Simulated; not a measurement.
# What r²SCAN and CCSD(T) cost for C3H7BN2Si

C3H7BN2Si (SMILES Bn1nccc1[SiH3]) has 14 atoms, and is taken here as neutral and with spin multiplicity 1. A run at the CCSD(T)/def2-SVP level (137 basis functions) needed 58 s, on 2 threads of an AMD EPYC 7R43 (Zen 3).

Neighbour distances include: Si–C 1.88 Å, N–N 1.38 Å, C–N 1.32 to 1.41 Å, C–C 1.38 to 1.44 Å. Single points, run with an electronic-structure code. Each run used 2 threads of an AMD EPYC 7R43 (Zen 3).

| Method | Basis | Energy (hartree) | Correlation energy (hartree) | Wall time | Notes |
| --- | --- | --- | --- | --- | --- |
| MP2 | def2-TZVPP (326 functions) | −541.38540 | −1.10338 | 26 s | 11 frozen orbitals |
| CCSD(T) | def2-SVP (137 functions) | −540.89576 | −0.99580 | 58 s | 11 frozen orbitals |

No ratio is drawn from the two times, since the runs differ in settings.

Another geometry was used too. Neighbour distances include: Si–C 1.87 Å, N–N 1.36 Å, C–N 1.30 to 1.38 Å, C–C 1.37 to 1.41 Å. Single point, run with an electronic-structure code. Settings: def2-SVP (137 functions); no search from other starts. r²SCAN-D4 took 3.6 s on 2 threads of an AMD EPYC 7R43 (Zen 3). Result: energy −541.91121 hartree, HOMO–LUMO gap 4.31 eV.

The CCSD(T)/def2-SVP run was launched with `dft run input.yaml --threads 2 --pin off --max-ram 5220MiB --events-out events.jsonl --progress --plain --runs-dir runs`.

Each time is the wall time of a single run on a shared host, where other jobs can slow it. The times of the program are those of a development build of December 2026. Unless noted, its times include a search for a lower state from other starts. Results belong to these settings; their convergence is not shown here.
